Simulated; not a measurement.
# How long does B3LYP take for BSiH5F?

BSiH5F has 8 atoms, and is taken here as neutral and with spin multiplicity 2. A geometry optimisation at the B3LYP-D4/6-31G* level (59 basis functions) took 50 s, on 2 threads of an Arm Neoverse V1.

Neighbour distances at the start: Si–F 1.61 Å, Si–H 1.48 Å, B–H 1.19 Å. No bond of normal length joins BH2 and SiH3F, which come within 2.52 Å. Geometry optimisation, run with an electronic-structure code. Settings: 6-31G* (59 functions); unrestricted. B3LYP-D4 took 50 s on 2 threads of an Arm Neoverse V1. Result: energy −417.17276 hartree, dipole 1.95 D.

Neighbour distances at the start: Si–F 1.61 Å, Si–H 1.48 Å, B–H 1.20 Å. No bond of normal length joins BH2 and SiH3F, which come within 2.52 Å. Geometry optimisation, computed with an electronic-structure code. Settings: 6-31G* (59 functions); unrestricted. r²SCAN-D4 took 76 s on 2 threads of an Arm Neoverse V2. Result: energy −417.04725 hartree, dipole 1.90 D.

The B3LYP-D4 run was launched with `dft run input.yaml --threads 2 --pin off --max-ram 3072MiB --backend cpu --events-out ev --progress --plain --runs-dir out`.

Times are wall-clock times, each measured once on a shared host, where other jobs can slow it. The program was a development build of December 2026, and later builds may differ in speed. Unless noted, its times include a search for a lower state from other starts. Results belong to these settings; their convergence is not shown here.
